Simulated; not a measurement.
Timings for CAlGa: PBE, CCSDT(Q) and more

CAlGa has 3 atoms, and is taken here as neutral and with spin multiplicity 1. A run at the CCSDT(Q)/cc-pVDZ level (59 basis functions) took 40 s, on 1 thread of an Arm Neoverse V2. Every run below took under five minutes.

Neighbour distances: Ga–Al 2.69 Å, Ga–C 1.94 Å. Single points, run with an electronic-structure code. Each one ran with 1 thread of an Arm Neoverse V2.

Method     Basis                       Energy (hartree)  Correlation energy (hartree)  Wall time  Notes
PBE        cc-pVDZ (59 functions)      −2204.65414       –                             44 s       unrestricted
HF         cc-pVDZ (59 functions)      −2202.80769       –                             14 s       unrestricted
B3LYP      cc-pVDZ (59 functions)      −2205.19887       –                             30 s       unrestricted
CAM-B3LYP  cc-pVDZ (59 functions)      −2205.21311       –                             24 s       unrestricted
r²SCANh    cc-pVDZ (59 functions)      −2205.04372       –                             2.2 min    unrestricted
B2PLYP     cc-pVDZ (59 functions)      −2204.54918       –                             28 s       20 frozen orbitals; unrestricted
MP2        aug-cc-pVDZ (86 functions)  −2202.93238       −0.26068                      1.4 s      20 frozen orbitals; no search from other starts
RPA@PBE    cc-pVDZ (59 functions)      −2203.13198       −0.38357                      66 s       20 frozen orbitals; unrestricted
CCSD(T)    cc-pVDZ (59 functions)      −2203.01193       −0.25670                      21 s       20 frozen orbitals; also forces
CCSD(T)    def2-SVPD (82 functions)    −2202.68389       −0.26177                      44 s       20 frozen orbitals
CCSDT      cc-pVDZ (59 functions)      −2203.01459       −0.25936                      35 s       20 frozen orbitals
CCSDT(Q)   cc-pVDZ (59 functions)      −2203.01781       −0.26259                      40 s       20 frozen orbitals

No ratio to PBE/cc-pVDZ is drawn for the higher levels, because of different settings or searches for a lower state. ⟨S²⟩ of the unrestricted determinant reaches 2.06, against 0.00 for a pure spin state. CCSDT(Q)/cc-pVDZ lies 5.88 millihartree below CCSD(T)/cc-pVDZ.

The CCSDT(Q)/cc-pVDZ run was launched with:
    dft run in.yaml --threads 1 --pin off --events-out ev --progress --plain --max-ram 2393MiB

Times are wall-clock times, each measured once on a host shared with other jobs, which makes it rough. The program was a development build of December 2026, and later builds may differ in speed. Unless noted, its times include a search for a lower state from other starts. The results hold for the settings shown, and need not be converged.
